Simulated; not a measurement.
# How long does r²SCAN take for CH2KLiSSe?

CH2KLiSSe has 7 atoms, and is taken here as neutral and with spin multiplicity 1. A run at the r²SCAN-D4/def2-SVP level (107 basis functions) finished in 2.7 s, on 2 threads of an Arm Neoverse V1. Every run below took under ten seconds.

Neighbour distances include: K–Se 3.08 Å, C–Se 1.82 Å, C–S 1.64 Å, K–Li 3.04 Å. Single points, computed with an electronic-structure code. Each run used 2 threads of an Arm Neoverse V1.

| Method | Basis | Energy (hartree) | Wall time | Notes |
| --- | --- | --- | --- | --- |
| r²SCAN-D4 | def2-SVP (107 functions) | −3445.92569 | 2.7 s | no search from other starts |
| HF | STO-3G (52 functions) | −3405.79424 | 0.38 s |  |

No ratio is drawn from the two times, since the runs differ in settings.

The r²SCAN-D4/def2-SVP run was launched with `dft run input.yaml --threads 2 --pin off --max-ram 4350MiB --events-out events.jsonl --progress --plain --runs-dir runs`.

Times are wall-clock times, each measured once on a shared host, where other jobs can slow it. The program was a development build of December 2026, and later builds may differ in speed. Unless noted, its times include a search for a lower state from other starts. The results hold for the settings shown, and need not be converged.
